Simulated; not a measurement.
# C5H10O2: results and run times by method

C5H10O2 (SMILES CC1(CO)COC1) has 17 atoms, and is taken here as neutral and with spin multiplicity 1. A geometry optimisation at the B3LYP-D4/def2-TZVP level (277 basis functions) needed 31 s, on 4 threads of an Intel Xeon 6975P-C (Granite Rapids). Every run below took under a minute.

Neighbour distances at the start: C–O 1.41 to 1.45 Å, C–C 1.52 to 1.55 Å, O–H 0.98 Å, C–H 1.11 to 1.12 Å. Geometry optimisations, computed with an electronic-structure code.

| Method | Basis | Energy (hartree) | Dipole (D) | Wall time | Hardware |
| --- | --- | --- | --- | --- | --- |
| PBE-D4 | def2-SVP (148 functions) | −346.28129 | 2.64 | 5.2 s | 4 threads, Intel Xeon 6975P-C (Granite Rapids) |
| r²SCAN-D4 | def2-TZVP (277 functions) | −346.89407 | 2.81 | 43 s | 4 threads, Intel Xeon 6975P-C (Granite Rapids) |
| HF | 6-31G* (125 functions) | −344.82891 | 2.70 | 23 s | 4 threads, Intel Xeon 6975P-C (Granite Rapids) |
| B3LYP-D4 | def2-TZVP (277 functions) | −347.11240 | 2.77 | 31 s | 4 threads, Intel Xeon 6975P-C (Granite Rapids) |
| PBE0-D4 | def2-TZVP (277 functions) | −346.70050 | 2.75 | 35 s | 4 threads, AMD EPYC 9R45 (Zen 5) |

No ratio to PBE-D4/def2-SVP is drawn for r²SCAN-D4/def2-TZVP, B3LYP-D4/def2-TZVP or PBE0-D4/def2-TZVP, since the runs differ in hardware or settings.

The B3LYP-D4/def2-TZVP run was launched with `dft run input.yaml --threads 4 --pin off --max-ram 10240MiB --backend cpu --events-out ev --progress --plain --runs-dir out`.

Each time is the wall time of a single run on a host shared with other jobs, which makes it rough. The program was a development build of December 2026, and later builds may differ in speed. Unless noted, its times include a search for a lower state from other starts. Results belong to these settings; their convergence is not shown here.
